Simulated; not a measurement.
# What HF and r²SCAN cost for C5H6N2

C5H6N2 (SMILES C=Cc1cn[nH]c1) has 13 atoms, and is taken here as neutral and with spin multiplicity 1. A run at the r²SCAN-D4/def2-SVP level (128 basis functions) needed 3.3 s, on 2 threads of an Intel Xeon. Every run below took under ten seconds.

Neighbour distances include: N–N 1.33 Å, C–N 1.31 to 1.35 Å, C–C 1.33 to 1.45 Å, N–H 1.01 Å. Single points, run with an electronic-structure code. Hardware for each run: 2 threads of an Intel Xeon.
- r²SCAN-D4 (def2-SVP, 128 functions; no search from other starts): 3.3 s; energy −303.20590 hartree
- HF (STO-3G, 41 functions): 0.47 s; energy −297.91511 hartree

No cost ratio is given, since the runs differ in settings.

The r²SCAN-D4/def2-SVP run was launched with `dft run input.yaml --threads 2 --pin off --max-ram 4350MiB --events-out events.jsonl --progress --plain --runs-dir runs`.

Each time is the wall time of a single run on a shared host, where other jobs can slow it. The program was a development build of December 2026, and later builds may differ in speed. Unless noted, its times include a search for a lower state from other starts. Results belong to these settings; their convergence is not shown here.
